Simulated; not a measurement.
# How long does r²SCAN take for Na2HfO3?

The system is a crystal of composition Na2HfO3. A run at the r²SCAN level (6 atoms, 10×10×10 k mesh) finished in 41 s, on 1 thread of an Intel Xeon Platinum 8375C (Ice Lake).

Starting cell: 6 atoms, space group Immm, edges of 5.746 Å, angles of 146.9°, 134.6° and 57.3°, 12.20 Å³ per atom. Relaxation of cell and atoms, run with an electronic-structure code. Settings: plane waves to 420 eV with PAW; a 4×4×4 k mesh; no spin polarisation. PBE took 15 s on 1 thread of an Intel Xeon Platinum 8375C (Ice Lake). Result: relaxed volume 12.22 Å³/atom, gap 3.54 eV.

Another cell: 6 atoms, space group Immm, edges of 5.890 Å, angles of 148.3°, 136.6° and 54.7°, 12.21 Å³ per atom. Single point with forces and stress, computed with an electronic-structure code. Settings: plane waves to 500 eV with PAW; a 10×10×10 k mesh; no spin polarisation. r²SCAN took 41 s on 1 thread of an Intel Xeon Platinum 8375C (Ice Lake). Result: gap 4.07 eV, pressure −4.3 GPa, largest force 0.194 eV/Å.

The r²SCAN run was launched with `dft run input.yaml --threads 1 --pin off --max-ram 2560MiB --backend cpu --events-out ev --progress --plain --runs-dir out`.

Times are wall-clock times, each measured once on a host shared with other jobs, which makes it rough. The times of the program are those of a development build of December 2026. Gaps are read on the k mesh, which can miss the band edges. The results hold for the settings shown, and need not be converged.
